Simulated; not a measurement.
HfTaV4: results and run times by method

The system is a crystal of composition HfTaV4. A run at the r²SCAN level (6 atoms, 8×8×8 k mesh) finished in 45 s, on 1 thread of an Arm Neoverse V1.

Cell: 6 atoms, space group F-43m, edges of 5.103 Å, angles of 60°, 15.66 Å³ per atom. Single points with forces and stress, run with an electronic-structure code. Settings: an 8×8×8 k mesh; no spin polarisation. Hardware for each run: 1 thread of an Arm Neoverse V1.

Method  Basis        Gap (eV)  Pressure (GPa)  Largest force (eV/Å)  Wall time
PBE     PAW, 420 eV  none      0.3             0.001                 16 s
r²SCAN  PAW, 500 eV  none      −1.9            0.014                 45 s

No cost ratio is given, since the runs differ in settings.

The r²SCAN run was launched with:
    dft run input.yaml --threads 1 --pin off --max-ram 2560MiB --backend cpu --events-out ev --progress --plain --runs-dir out

Each time is the wall time of a single run on a host shared with other jobs, which makes it rough. The times of the program are those of a development build of December 2026. Results belong to these settings; their convergence is not shown here.
